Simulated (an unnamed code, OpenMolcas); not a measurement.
# CHClF2: HF and PBE0

CHClF2 has 5 atoms, and is taken here with a charge of −1 and with spin multiplicity 2. A run at the PBE0/def2-TZVPD level (172 basis functions) took 48 s in the unnamed code, on 1 thread of an AMD EPYC (Zen 3).

Neighbour distances: C–Cl 1.80 Å, C–F 1.34 Å, C–H 1.09 Å. Single point, run with the unnamed code. Settings: def2-TZVPD (172 functions); unrestricted; no search from other starts. PBE0 took 48 s on 1 thread of an AMD EPYC (Zen 3). Result: energy −698.28293 hartree.

Another geometry was used too. Neighbour distances: C–Cl 1.76 Å, C–F 1.33 Å, C–H 1.09 Å. Single point, computed with OpenMolcas 26.06. Settings: ANO-XS-VDZ (42 functions); unrestricted; DKH2; HF. Result: energy −698.13676 hartree.

The highest filled level lies above zero in at least one run, where the extra charge is then held only by the finite basis.

The PBE0/def2-TZVPD run was launched with `dft run input.yaml --threads 1 --pin off --max-ram 2610MiB --events-out events.jsonl --progress --plain --runs-dir runs`.

Times are wall-clock times, each measured once on a host shared with other jobs, which makes it rough. The unnamed code was a development build of December 2026, and later builds may differ in speed. Results belong to these settings; their convergence is not shown here.
